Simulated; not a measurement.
Timings for In5Sb4Cl3: PBE, B2PLYP and more

In5Sb4Cl3 has 12 atoms, and is taken here with a charge of −1 and with spin multiplicity 2. A run at the B2PLYP/def2-TZVP level (561 basis functions) finished in 16 s, on one NVIDIA H100 GPU and 2 threads of an AMD EPYC 7R13 (Zen 3), building on an earlier run.

Neighbour distances: In–Sb 2.72 to 2.84 Å, In–In 3.38 to 3.43 Å, In–Cl 2.63 to 2.77 Å. Single points, computed with an electronic-structure code. Settings: def2-TZVP (561 functions); unrestricted; no search from other starts; density fitting; core potential. Each run used one NVIDIA H100 GPU and 2 threads of an AMD EPYC 7R13 (Zen 3).

Method   Energy (hartree)  Wall time  Notes
PBE-D4   −3292.44919       11 s       started from an earlier run
PBE0-D4  −3292.57308       13 s
B2PLYP   −3290.66365       16 s       51 frozen orbitals; started from an earlier run

No ratio to PBE-D4 is drawn for PBE0-D4 or B2PLYP, because of different settings or a start from an earlier run.

The B2PLYP run was launched with:
    dft run in.yaml --threads 2 --pin off --events-out ev --progress --plain --max-ram 32768MiB --backend cuda --devices 0, --max-vram 18GiB

Each time is the wall time of a single run on a shared host, where other jobs can slow it. Other jobs may have used the GPU too. The times of the program are those of a development build of December 2026. The results hold for the settings shown, and need not be converged.
